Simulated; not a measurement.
The cost of calculations on CHAl2

CHAl2 has 4 atoms, and is taken here with a charge of +1 and with spin multiplicity 5, which need not be its ground state. A run at the CCSDT(Q)/cc-pVDZ level (55 basis functions) needed 2.0 min, on 1 thread of an Intel Xeon at 2.5 GHz.

Neighbour distances: Al–Al 2.65 Å, Al–C 1.94 Å, Al–H 1.83 to 1.90 Å. Single points, computed with an electronic-structure code. Hardware for each run: 1 thread of an Intel Xeon at 2.5 GHz.

Method    Basis                   Energy (hartree)  Correlation energy (hartree)  Wall time  Notes
LDA       cc-pVDZ (55 functions)  −520.52883        –                             9.5 s      unrestricted
PBE       cc-pVDZ (55 functions)  −522.69571        –                             24 s       unrestricted
r²SCAN    cc-pVDZ (55 functions)  −522.95036        –                             15 s       unrestricted
HF        cc-pVDZ (55 functions)  −521.85197        –                             16 s       unrestricted
B3LYP     cc-pVDZ (55 functions)  −523.05841        –                             13 s       unrestricted
PBE0      cc-pVDZ (55 functions)  −522.74650        –                             8.5 s      unrestricted
ωB97M-V   cc-pVDZ (55 functions)  −522.97399        –                             26 s       unrestricted
PBE-QIDH  cc-pVDZ (55 functions)  −522.54279        –                             15 s       11 frozen orbitals; unrestricted
RPA@PBE   cc-pVDZ (55 functions)  −522.14664        −0.33554                      27 s       11 frozen orbitals; unrestricted
CCSD(T)   cc-pVDZ (55 functions)  −522.03397        −0.18200                      29 s       11 frozen orbitals; unrestricted
CCSDT     6-31G (37 functions)    −521.89688        −0.12293                      76 s       11 frozen orbitals; restricted open-shell; no search from other starts; also forces
CCSDT(Q)  cc-pVDZ (55 functions)  −522.03624        −0.18427                      2.0 min    11 frozen orbitals; unrestricted

No ratio to PBE/cc-pVDZ is drawn for the higher levels, because of different settings or searches for a lower state. CCSDT(Q)/cc-pVDZ lies 2.27 millihartree below CCSD(T)/cc-pVDZ. The T1 diagnostic reaches 0.059, so coupled cluster is less dependable here than usual. A busy host probably lengthened the run of HF/cc-pVDZ.

The CCSDT(Q)/cc-pVDZ run was launched with:
    dft run in.yaml --threads 1 --pin off --events-out ev --progress --plain --max-ram 2393MiB

Each time is the wall time of a single run on a shared host, where other jobs can slow it. The program was a development build of December 2026, and later builds may differ in speed. Unless noted, its times include a search for a lower state from other starts. Results belong to these settings; their convergence is not shown here.
